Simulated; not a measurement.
# How long does PBE0 take for C21H15N3?

C21H15N3 has 39 atoms, and is taken here as neutral and with spin multiplicity 3, which need not be its ground state. A run at the PBE0-D4/def2-TZVP level (834 basis functions) took 27 s, on one NVIDIA H100 GPU and 2 threads of an AMD EPYC 7R13 (Zen 3). Every run below took under a minute.

Neighbour distances: C–N 1.18 to 1.47 Å, C–C 1.40 to 1.54 Å, C–H 1.10 Å. Single points, computed with an electronic-structure code. Settings: def2-TZVP (834 functions); unrestricted; no search from other starts; density fitting. Each run used one NVIDIA H100 GPU and 2 threads of an AMD EPYC 7R13 (Zen 3).

| Method | Energy (hartree) | Wall time | Notes |
| --- | --- | --- | --- |
| PBE-D4 | −972.49965 | 16 s | started from an earlier run |
| PBE0-D4 | −972.54635 | 27 s |  |

No ratio is drawn from the two times, since the runs differ in settings.

The PBE0-D4 run was launched with `dft run in.yaml --threads 2 --pin off --events-out ev --progress --plain --max-ram 32768MiB --backend cuda --devices 0, --max-vram 18GiB`.

Each time is the wall time of a single run on a shared host, where other jobs can slow it. Other jobs may have used the GPU too. The times of the program are those of a development build of December 2026. The results hold for the settings shown, and need not be converged.
